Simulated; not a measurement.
# C52P at 3 levels of theory: results, times and hardware

The system is a supercell of composition C52P with a charge of +1 per cell. A run at the HSE06 level (53 atoms, 1×1×1 shifted k mesh) took 19 s, on 8 threads of an Intel Xeon 6975P-C (Granite Rapids), building on an earlier run.

Cell: 53 atoms, edges of 7.577 Å, angles of 60°, 5.80 Å³ per atom. Single points with forces, run with an electronic-structure code. Settings: no spin polarisation. Each run used 8 threads of an Intel Xeon 6975P-C (Granite Rapids).

| Method | Basis | k mesh | Gap (eV) | Largest force (eV/Å) | Wall time | Notes |
| --- | --- | --- | --- | --- | --- | --- |
| PBE | PAW (an earlier set), 420 eV | 2×2×2 shifted | none | 0.022 | 1.7 s | started from an earlier run; also populations and analysis of states |
| r²SCAN | PAW (an earlier set), 500 eV | 2×2×2 shifted | none | 0.100 | 4.9 s |  |
| HSE06 | PAW (an earlier set), 420 eV | 1×1×1 shifted | – | 0.392 | 19 s | started from an earlier run; also populations and analysis of states |

No ratio to PBE is drawn for r²SCAN or HSE06, since the runs differ in settings. At one k point in this cell, the results of HSE06 may be off.

The HSE06 run was launched with `dft run input.yaml --threads 8 --pin off --max-ram 18841MiB --backend cpu --events-out ev --progress --plain --runs-dir out`.

Times are wall-clock times, each measured once on a shared host, where other jobs can slow it. The times of the program are those of a development build of December 2026. The 1×1×1 and 2×2×2 meshes are coarse, and a denser one would cost more. Results belong to these settings; their convergence is not shown here.
